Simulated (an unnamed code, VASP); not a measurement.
What HSE06 cost for Cs9Sn8I23

The system is a supercell of composition Cs9Sn8I23 with a charge of −2 per cell. A run at the HSE06 level (40 atoms, 1×1×1 shifted k mesh) needed 28 s in the unnamed code, on one NVIDIA GB200 GPU and 8 threads of an Arm Neoverse V2.

Cell: 40 atoms, edges of 12.314 Å, angles of 90°, 46.69 Å³ per atom. Single points with forces, populations and analysis of states, run with the unnamed code. Settings: a 1×1×1 shifted k mesh; no spin polarisation; symmetry off. Hardware for each run: one NVIDIA GB200 GPU and 8 threads of an Arm Neoverse V2.

Method  Basis        Gap (eV)  Largest force (eV/Å)  Wall time
r²SCAN  PAW, 500 eV  0.26      0.117                 5.7 s
HSE06   PAW, 420 eV  –         0.060                 28 s

No ratio is drawn from the two times, since the runs differ in settings. At one k point in this cell, the results of HSE06 may be off.

The cell is the same as above. Single points with forces and stress, run with VASP 6.6.1. Settings: a 1×1×1 shifted k mesh; no spin polarisation; symmetry off. Hardware for each run: 1 MPI rank on an Intel Xeon 6975P-C (Granite Rapids).

Method  Basis                         Largest force (eV/Å)
PBEsol  PAW (Cs_sv, I, Sn_d), 400 eV  0.011
r²SCAN  PAW (Cs_sv, I, Sn_d), 440 eV  0.119

The HSE06 run was launched with:
    dft run in.yaml --threads 8 --pin off --max-ram 118750MiB --runs-dir r --events-out ev --progress --plain --backend cuda --devices 0, --max-vram 170GiB

Each time is the wall time of a single run on a host shared with other jobs, which makes it rough. Other jobs may have used the GPU too. The times of the unnamed code are those of a development build of December 2026. Gaps lie between the cell's highest filled and lowest empty level on the k mesh. The results hold for the settings shown, and need not be converged.
